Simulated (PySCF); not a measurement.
# What PBE and CCSD(T) cost for GeH3O4

GeH3O4 has 8 atoms, and is taken here with a charge of −1 and with spin multiplicity 1. A run at the CCSD(T)/def2-SVPD level (154 basis functions) took 4.4 min in PySCF, on 8 threads of an Arm Neoverse N1.

Neighbour distances: Ge–O 1.66 to 1.83 Å, O–H 0.96 Å. Single points, computed with PySCF 2.14.0. Settings: density fitting. Each run used 8 threads of an Arm Neoverse N1.

| Method | Basis | Energy (hartree) | Correlation energy (hartree) | HOMO–LUMO gap (eV) | Wall time | Notes |
| --- | --- | --- | --- | --- | --- | --- |
| PBE-D4 | def2-TZVPPD (265 functions) | −2379.38558 | – | 3.18 | 15 s |  |
| SVWN5 | def2-TZVPPD (265 functions) | −2374.73256 | – | 3.33 | 12 s |  |
| r²SCAN-D4 | def2-TZVPPD (265 functions) | −2379.85268 | – | 3.94 | 31 s |  |
| B3LYP-D4 | def2-TZVPPD (265 functions) | −2380.05852 | – | 4.75 | 15 s |  |
| PBE0-D4 | def2-TZVPPD (265 functions) | −2379.42263 | – | 5.23 | 15 s |  |
| ωB97M-V | def2-TZVPPD (265 functions) | −2379.80675 | – | 8.39 | 44 s |  |
| B2PLYP | def2-TZVPPD (265 functions) | −2379.45639 | – | – | 14 s | 13 frozen orbitals |
| MP2 | def2-TZVPPD (265 functions) | −2378.07936 | −1.25172 | – | 5.7 s | 13 frozen orbitals |
| CCSD(T) | def2-SVPD (154 functions) | −2377.28507 | −1.08487 | – | 4.4 min | 13 frozen orbitals |

At the same numerical settings on the same kind of machine, r²SCAN-D4/def2-TZVPPD took about 2.0 times as long as PBE-D4/def2-TZVPPD, ωB97M-V/def2-TZVPPD about 2.9 times and B2PLYP/def2-TZVPPD about as long. No ratio to PBE-D4/def2-TZVPPD is drawn for MP2/def2-TZVPPD or CCSD(T)/def2-SVPD, because of different settings or possibly different loads on the hosts.

The CCSD(T)/def2-SVPD run was launched with `python input.py`.

Times are wall-clock times, each measured once on a host shared with other jobs, which makes it rough. The results hold for the settings shown, and need not be converged.
